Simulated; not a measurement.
How long does CCSD(T) take for Ge2NH6F?

Ge2NH6F (SMILES [F][GeH2][NH][GeH3]) has 10 atoms, and is taken here as neutral and with spin multiplicity 1. A run at the CCSD(T)/def2-TZVPP level (242 basis functions) finished in 4.4 s, on one NVIDIA H100 GPU and 2 threads of an AMD EPYC 7R13 (Zen 3). Every run below took under a minute.

Neighbour distances: Ge–F 1.75 Å, Ge–N 1.81 to 1.84 Å, Ge–H 1.53 to 1.54 Å, N–H 1.01 Å. Single points, run with an electronic-structure code.

Method     Basis                       Energy (hartree)  Correlation energy (hartree)  HOMO–LUMO gap (eV)  Dipole (D)  Wall time  Hardware                                            Notes
BLYP-D4    def2-TZVPP (242 functions)  −4312.41844       –                             5.47                –           3.1 s      2 threads, AMD EPYC 7R13 (Zen 3)
revPBE-D4  def2-TZVPP (242 functions)  −4311.97067       –                             5.58                –           2.8 s      2 threads, AMD EPYC 7R13 (Zen 3)
B97M-V     def2-TZVPP (242 functions)  −4311.51425       –                             6.11                –           12 s       2 threads, AMD EPYC 7R13 (Zen 3)
r²SCAN-D4  def2-TZVPP (242 functions)  −4312.24164       –                             6.19                2.09        6.5 s      2 threads, AMD EPYC 7R13 (Zen 3)                    also forces
HSE06-D4   def2-TZVPP (242 functions)  −4311.64148       –                             6.97                –           6.0 s      2 threads, AMD EPYC 7R13 (Zen 3)
LC-ωPBE    def2-TZVPP (242 functions)  −4311.70578       –                             12.71               –           4.0 s      2 threads, AMD EPYC 7R13 (Zen 3)
PBE0-D4    def2-TZVPP (242 functions)  −4311.64823       –                             7.75                –           4.9 s      2 threads, AMD EPYC 7R13 (Zen 3)
PBE-QIDH   def2-TZVPP (242 functions)  −4310.97605       –                             –                   –           13 s       2 threads, AMD EPYC 7R13 (Zen 3)                    20 frozen orbitals
MP2        def2-QZVPP (472 functions)  −4309.88855       −1.55105                      –                   –           6.5 s      1 × NVIDIA H100 + 2 threads, AMD EPYC 7R13 (Zen 3)  20 frozen orbitals
RPA@PBE    def2-TZVPP (242 functions)  −4309.71045       −1.55186                      –                   –           7.5 s      2 threads, AMD EPYC 7R13 (Zen 3)                    20 frozen orbitals
CCSD(T)    def2-TZVPP (242 functions)  −4309.28541       −1.04049                      –                   –           4.4 s      1 × NVIDIA H100 + 2 threads, AMD EPYC 7R13 (Zen 3)  20 frozen orbitals

With matching settings and hardware, B97M-V/def2-TZVPP took about 3.7 times as long as BLYP-D4/def2-TZVPP, and PBE0-D4/def2-TZVPP about 1.6 times. No ratio to BLYP-D4/def2-TZVPP is drawn for some of the others, because of different hardware or settings or possibly different loads on the hosts.

The CCSD(T)/def2-TZVPP run was launched with:
    dft run in.yaml --threads 2 --pin off --events-out ev --progress --plain --max-ram 22528MiB --backend cuda --devices 0, --max-vram 18GiB

Times are wall-clock times, each measured once on a host shared with other jobs, which makes it rough. Other jobs may have used the GPU too. The times of the program are those of a development build of December 2026. Unless noted, its times include a search for a lower state from other starts. The results hold for the settings shown, and need not be converged.
